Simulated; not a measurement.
# How long does r²SCAN take for Li2CaSn?

The system is a crystal of composition Li2CaSn. A relaxation of cell and atoms at the r²SCAN level (4 atoms, 12×12×12 k mesh) finished in 29 s, on 1 thread of an Intel Xeon 6975P-C (Granite Rapids). Every run below took under a minute.

Starting cell: 4 atoms, space group Fm-3m, edges of 4.884 Å, angles of 60°, 20.59 Å³ per atom. Relaxations of cell and atoms, computed with an electronic-structure code. Settings: a 12×12×12 k mesh; no spin polarisation.
- PBE (plane waves to 420 eV with PAW): 30 s on 1 thread of an Arm Neoverse V1; relaxed volume 20.92 Å³/atom, no gap
- r²SCAN (plane waves to 500 eV with PAW): 29 s on 1 thread of an Intel Xeon 6975P-C (Granite Rapids); relaxed volume 20.70 Å³/atom, no gap

No ratio is drawn from the two times, since the runs differ in hardware and settings.

The r²SCAN run was launched with `dft run input.yaml --threads 1 --pin off --max-ram 2560MiB --backend cpu --events-out ev --progress --plain --runs-dir out`.

Times are wall-clock times, each measured once on a host shared with other jobs, which makes it rough. The times of the program are those of a development build of December 2026. The results hold for the settings shown, and need not be converged.
